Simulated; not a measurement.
# CH5BrZn: results and run times by method

CH5BrZn has 8 atoms, and is taken here as neutral and with spin multiplicity 1. A run at the CCSD(T)/def2-TZVPP level (213 basis functions) took 15 s, on 8 threads of an Intel Xeon 6975P-C (Granite Rapids). Every run below took under a minute.

Neighbour distances: Zn–C 1.94 Å, Br–H 1.44 Å, Zn–H 1.56 Å, C–H 1.09 Å. No bond of normal length joins CH4Zn and HBr, which come within 1.69 Å. The geometry need not be a minimum. Single points, computed with an electronic-structure code. Each one ran with 8 threads of an Intel Xeon 6975P-C (Granite Rapids).

| Method | Basis | Energy (hartree) | Correlation energy (hartree) | HOMO–LUMO gap (eV) | Wall time | Notes |
| --- | --- | --- | --- | --- | --- | --- |
| BLYP-D4 | def2-TZVPP (213 functions) | −4394.75642 | – | – | 0.55 s |  |
| PBE-D4 | def2-TZVPP (213 functions) | −4393.95128 | – | – | 0.55 s |  |
| B97M-V | def2-TZVPP (213 functions) | −4393.84852 | – | – | 1.8 s |  |
| r²SCAN-D4 | def2-TZVPP (213 functions) | −4394.60821 | – | – | 0.95 s |  |
| HF | STO-3G (46 functions) | −4342.09710 | – | – | 0.50 s |  |
| B3LYP-D4 | def2-TZVPP (213 functions) | −4394.76131 | – | – | 0.85 s |  |
| PBE0-D4 | def2-TZVPP (213 functions) | −4394.06657 | – | 7.26 | 0.85 s |  |
| ωB97M-V | def2-TZVPP (213 functions) | −4394.38389 | – | – | 1.8 s |  |
| B2PLYP | def2-TZVPP (213 functions) | −4393.95754 | – | – | 1.4 s | 19 frozen orbitals |
| MP2 | def2-QZVPP (396 functions) | −4392.44567 | −1.36608 | – | 4.8 s | 19 frozen orbitals |
| RPA@PBE | def2-TZVPP (213 functions) | −4392.35920 | −1.43507 | – | 1.2 s | 19 frozen orbitals |
| CCSD(T) | def2-TZVPP (213 functions) | −4391.99888 | −1.01230 | – | 15 s | 19 frozen orbitals |

On like hardware and at like settings, B2PLYP/def2-TZVPP took about 0.77 times as long as B97M-V/def2-TZVPP, RPA@PBE/def2-TZVPP about 0.71 times and CCSD(T)/def2-TZVPP about 8.3 times. A ratio under one can come from fewer iterations or a quieter host. No ratio to B97M-V/def2-TZVPP is drawn for B3LYP-D4/def2-TZVPP, PBE0-D4/def2-TZVPP or MP2/def2-QZVPP, because of different settings or a very short run.

The CCSD(T)/def2-TZVPP run was launched with `dft run in.yaml --threads 8 --pin off --events-out ev --progress --plain --max-ram 19148MiB`.

Times are wall-clock times, each measured once on a host shared with other jobs, which makes it rough. The program was a development build of December 2026, and later builds may differ in speed. Unless noted, its times include a search for a lower state from other starts. Results belong to these settings; their convergence is not shown here.
